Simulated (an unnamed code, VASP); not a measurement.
# How long does HSE06 take for Ga3As2P?

The system is a crystal of composition Ga3As2P. A run at the HSE06 level (6 atoms, 6×6×2 k mesh) took 2.1 min in the unnamed code, on 4 threads of an Arm Neoverse V1.

Cell: 6 atoms, space group P3m1, edges of 3.957, 3.957 and 9.682 Å, angles of 90°, 90° and 120°, 21.88 Å³ per atom. Single points with forces and stress, run with the unnamed code. Settings: a 6×6×2 k mesh; no spin polarisation.

| Method | Basis | Gap (eV) | Pressure (GPa) | Largest force (eV/Å) | Wall time | Hardware | Notes |
| --- | --- | --- | --- | --- | --- | --- | --- |
| PBE | PAW, 420 eV | 0.81 | 2.7 | 0.049 | 3.0 s | 4 threads, Arm Neoverse V1 |  |
| r²SCAN | PAW, 500 eV | 1.30 | 0.0 | 0.001 | 8.6 s | 2 threads, Arm Neoverse V2 |  |
| HSE06 | PAW, 420 eV | 1.70 | 0.6 | 0.014 | 2.1 min | 4 threads, Arm Neoverse V1 | also bands on a path and fields on a grid |
| PBE0 | PAW, 420 eV | 2.31 | 0.4 | 0.012 | 2.1 min | 4 threads, Arm Neoverse V1 | also bands on a path and fields on a grid |

No ratio to PBE is drawn for r²SCAN, HSE06 or PBE0, since the runs differ in hardware or settings. From PBE to HSE06 the gap goes from 0.81 to 1.70 eV.

The cell is the same as above. Single points with forces and stress, computed with VASP 6.6.1. Settings: plane waves to 520 eV with PAW (As, Ga_d, P); no spin polarisation.

| Method | k mesh | Gap (eV) | Pressure (GPa) | Largest force (eV/Å) | Notes |
| --- | --- | --- | --- | --- | --- |
| PBE | 12×12×4 | 0.81 | 2.8 | 0.066 |  |
| r²SCAN | 12×12×4 | 1.28 | 0.1 | 0.016 |  |
| PBE0 | 6×6×2 | 2.34 | 0.2 | 0.008 | PRECFOCK = Fast |

From PBE to r²SCAN the gap goes from 0.81 to 1.28 eV.

Starting cell: 6 atoms, space group P3m1, edges of 4.004, 4.004 and 9.813 Å, angles of 90°, 90° and 120°, 22.71 Å³ per atom. Relaxation of cell and atoms, run with the unnamed code. Settings: plane waves to 500 eV with PAW; a 6×6×2 k mesh; no spin polarisation. r²SCAN took 23 s on 4 threads of an Arm Neoverse V1. Result: relaxed volume 21.88 Å³/atom, gap 1.30 eV.

The HSE06 run was launched with `dft run input.yaml --threads 4 --pin off --max-ram 6451MiB --backend cpu --events-out ev --progress --plain --runs-dir out`.

Each time is the wall time of a single run on a shared host, where other jobs can slow it. The times of the unnamed code are those of a development build of December 2026. Gaps are read on the k mesh, which can miss the band edges. Results belong to these settings; their convergence is not shown here.
